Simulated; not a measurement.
Timings for ScB: PBE, full CI and more

ScB has 2 atoms, and is taken here as neutral and with spin multiplicity 7, which need not be its ground state. A run at the full CI/def2-SVP level (45 basis functions) needed 63 s, on 1 thread of an Arm Neoverse V1.

Neighbour distances: Sc–B 2.07 Å. Single points, run with an electronic-structure code. Settings: def2-SVP (45 functions). Each one ran with 1 thread of an Arm Neoverse V1.

Method    Energy (hartree)  Correlation energy (hartree)  Wall time  Notes
LDA       −782.84795        –                             5.5 s      unrestricted
PBE       −784.81847        –                             8.0 s      unrestricted
r²SCAN    −785.05614        –                             26 s       unrestricted
HF        −784.09378        –                             0.93 s     unrestricted
B3LYP     −785.08846        –                             2.6 s      unrestricted
PBE0      −784.86162        –                             2.6 s      unrestricted
ωB97M-V   −785.00835        –                             15 s       unrestricted
B2PLYP    −784.80330        –                             4.2 s      10 frozen orbitals; unrestricted
RPA@PBE   −784.20231        −0.13949                      13 s       10 frozen orbitals; unrestricted
CCSD(T)   −784.13635        −0.04257                      7.0 s      10 frozen orbitals; unrestricted
CCSDT(Q)  −784.13680        −0.04302                      13 s       10 frozen orbitals; unrestricted
full CI   −784.13498        –                             63 s       10 frozen orbitals; restricted open-shell

No ratio to PBE is drawn for the higher levels, because of different settings or searches for a lower state. CCSDT(Q) lies 0.45 millihartree below CCSD(T).

The full CI run was launched with:
    dft run in.yaml --threads 1 --pin off --events-out ev --progress --plain --max-ram 2393MiB

Times are wall-clock times, each measured once on a host shared with other jobs, which makes it rough. The times of the program are those of a development build of December 2026. Unless noted, its times include a search for a lower state from other starts. Results belong to these settings; their convergence is not shown here.
